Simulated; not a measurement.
# PtGe5: results and run times by method

The system is a crystal of composition PtGe5. A run at the r²SCAN level (6 atoms, 8×8×6 k mesh) finished in 1.7 min, on 1 thread of an Arm Neoverse V2.

Cell: 6 atoms, space group C2/m, edges of 4.423, 4.423 and 6.235 Å, angles of 91.7°, 91.7° and 89.8°, 20.31 Å³ per atom. Single points with forces and stress, computed with an electronic-structure code. Settings: an 8×8×6 k mesh; no spin polarisation. Each one ran with 1 thread of an Arm Neoverse V2.
- PBE (plane waves to 420 eV with PAW; also bands on a path, DOS, Bader charges, populations and fields on a grid): 3.4 min; no gap, pressure 0.0 GPa, largest force 0.001 eV/Å
- r²SCAN (plane waves to 500 eV with PAW): 1.7 min; no gap, pressure −2.8 GPa, largest force 0.121 eV/Å

No cost ratio is given, since the runs differ in settings.

The r²SCAN run was launched with `dft run input.yaml --threads 1 --pin off --max-ram 2560MiB --backend cpu --events-out ev --progress --plain --runs-dir out`.

Each time is the wall time of a single run on a shared host, where other jobs can slow it. The times of the program are those of a development build of December 2026. The results hold for the settings shown, and need not be converged.
